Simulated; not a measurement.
What PBE and CCSD(T) cost for C2H5NO2

C2H5NO2 (SMILES N=C(O)CO) has 10 atoms, and is taken here as neutral and with spin multiplicity 1. A run at the CCSD(T)/def2-TZVPP level (225 basis functions) took 1.7 min, on 4 threads of an Arm Neoverse V1. Every run below took under five minutes.

Neighbour distances include: C–O 1.35 to 1.40 Å, C–N 1.26 Å, C–C 1.51 Å, O–H 0.96 to 0.97 Å. Single points, computed with an electronic-structure code. Each run used 4 threads of an Arm Neoverse V1.

Method     Basis                       Energy (hartree)  Correlation energy (hartree)  HOMO–LUMO gap (eV)  Dipole (D)  Wall time  Notes
PBE-D4     def2-TZVPP (225 functions)  −284.21641        –                             5.33                0.87        1.9 s      also forces
r²SCAN-D4  def2-TZVPP (225 functions)  −284.38323        –                             5.93                0.90        3.6 s      also forces
B3LYP-D4   def2-TZVPP (225 functions)  −284.54481        –                             7.52                0.92        2.9 s      also forces
PBE0-D4    def2-TZVPP (225 functions)  −284.22106        –                             8.04                –           1.9 s
ωB97X-V    def2-TZVPP (225 functions)  −284.44001        –                             12.80               –           5.5 s
B2PLYP     def2-TZVPP (225 functions)  −284.32299        –                             –                   –           4.0 s      5 frozen orbitals
MP2        def2-QZVPP (435 functions)  −284.02663        −1.08169                      –                   –           17 s       5 frozen orbitals
CCSD(T)    def2-TZVPP (225 functions)  −284.00146        −1.06963                      –                   –           1.7 min    5 frozen orbitals

At the same numerical settings on the same kind of machine, r²SCAN-D4/def2-TZVPP took about 2.0 times as long as PBE-D4/def2-TZVPP, and B3LYP-D4/def2-TZVPP about 1.6 times. No ratio to PBE-D4/def2-TZVPP is drawn for the other higher levels, since the runs differ in settings.

The CCSD(T)/def2-TZVPP run was launched with:
    dft run in.yaml --threads 4 --pin off --events-out ev --progress --plain --max-ram 10444MiB

Each time is the wall time of a single run on a shared host, where other jobs can slow it. The program was a development build of December 2026, and later builds may differ in speed. Unless noted, its times include a search for a lower state from other starts. Results belong to these settings; their convergence is not shown here.
